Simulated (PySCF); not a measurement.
AlB3N4H12F2: results and run times by method

AlB3N4H12F2 has 22 atoms, and is taken here as neutral and with spin multiplicity 1. An NMR calculation at the PBE0/pcSseg-1 level (237 basis functions) took 81 s in PySCF, on 1 thread of an Intel Xeon Platinum 8259CL (Cascade Lake). Every run below took under five minutes.

Neighbour distances include: Al–F 1.65 to 1.67 Å, Al–N 1.78 Å, B–N 1.48 to 1.62 Å, Al–H 1.87 Å. NMR calculations with field gradients, run with PySCF 2.14.0 (with in-house routines). Settings: density fitting. Hardware for each run: 1 thread of an Intel Xeon Platinum 8259CL (Cascade Lake).

Method  Basis                     Mean H shielding (ppm)  HOMO–LUMO gap (eV)  Wall time
BP86    pcSseg-0 (118 functions)  31.00                   4.67                41 s
PBE0    pcSseg-1 (237 functions)  29.59                   6.36                81 s

No cost ratio is given, since the runs differ in settings.

Each time is the wall time of a single run on a shared host, where other jobs can slow it. The results hold for the settings shown, and need not be converged.
